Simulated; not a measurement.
# Timings for C4H6F3N: r²SCAN, CCSD(T) and more

C4H6F3N (SMILES C=NCCC(F)(F)F) has 14 atoms, and is taken here as neutral and with spin multiplicity 1. A run at the CCSD(T)/def2-SVP level (142 basis functions) needed 11 s, on 4 threads of an Intel Xeon 6975P-C (Granite Rapids). Every run below took under a minute.

Neighbour distances: C–F 1.34 Å, C–N 1.26 to 1.44 Å, C–C 1.51 to 1.52 Å, C–H 1.10 to 1.11 Å. Single points, run with an electronic-structure code. Hardware for each run: 4 threads of an Intel Xeon 6975P-C (Granite Rapids).
- MP2 (def2-TZVPP, 332 functions; 8 frozen orbitals): 5.1 s; energy −509.53771 hartree, correlation energy −1.60100 hartree
- CCSD(T) (def2-SVP, 142 functions; 8 frozen orbitals): 11 s; energy −508.66595 hartree, correlation energy −1.33904 hartree

No ratio is drawn from the two times, since the runs differ in settings.

Another geometry was used too. Neighbour distances: C–F 1.34 Å, C–N 1.25 to 1.43 Å, C–C 1.52 to 1.53 Å, C–H 1.08 to 1.10 Å. Single point, run with an electronic-structure code. Settings: def2-SVP (142 functions); no search from other starts. r²SCAN-D4 took 0.86 s on 4 threads of an Intel Xeon 6975P-C (Granite Rapids). Result: energy −509.67113 hartree.

The CCSD(T)/def2-SVP run was launched with `dft run input.yaml --threads 4 --pin off --max-ram 7830MiB --events-out events.jsonl --progress --plain --runs-dir runs`.

Each time is the wall time of a single run on a host shared with other jobs, which makes it rough. The program was a development build of December 2026, and later builds may differ in speed. Unless noted, its times include a search for a lower state from other starts. The results hold for the settings shown, and need not be converged.
